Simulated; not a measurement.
# What PBEsol and HSE06 cost for InGe62

The system is a supercell of composition InGe62 with a charge of −1 per cell. A run at the HSE06 level (63 atoms, 1×1×1 shifted k mesh) needed 85 s, on one NVIDIA H100 GPU and 5 threads of an AMD EPYC 7R13 (Zen 3). Every run below took under five minutes.

Cell: 63 atoms, edges of 11.351 Å, angles of 90°, 23.22 Å³ per atom. Single point with forces, populations and analysis of states, run with an electronic-structure code. Settings: plane waves to 420 eV with PAW; a 1×1×1 shifted k mesh; no spin polarisation; symmetry off. HSE06 took 85 s on one NVIDIA H100 GPU and 5 threads of an AMD EPYC 7R13 (Zen 3). Result: largest force 0.202 eV/Å.

At one k point in this cell, the results of HSE06 may be off.

Starting cell: 63 atoms, edges of 11.351 Å, angles of 90°, 23.22 Å³ per atom. Its atoms' positions may differ from those above. Relaxation of the atoms, run with an electronic-structure code. Further output: populations. Settings: plane waves to 420 eV with PAW; a 1×1×1 shifted k mesh; no spin polarisation; symmetry off. PBEsol took 18 s on one NVIDIA H100 GPU and 4 threads of an AMD EPYC 7R13 (Zen 3). Result: gap 0.57 eV.

The HSE06 run was launched with `dft run in.yaml --threads 5 --pin off --max-ram 61750MiB --runs-dir r --events-out ev --progress --plain --backend cuda --devices 0, --max-vram 37GiB`.

Times are wall-clock times, each measured once on a host shared with other jobs, which makes it rough. Other jobs may have used the GPU too. The program was a development build of December 2026, and later builds may differ in speed. Gaps lie between the cell's highest filled and lowest empty level on the k mesh. Results belong to these settings; their convergence is not shown here.
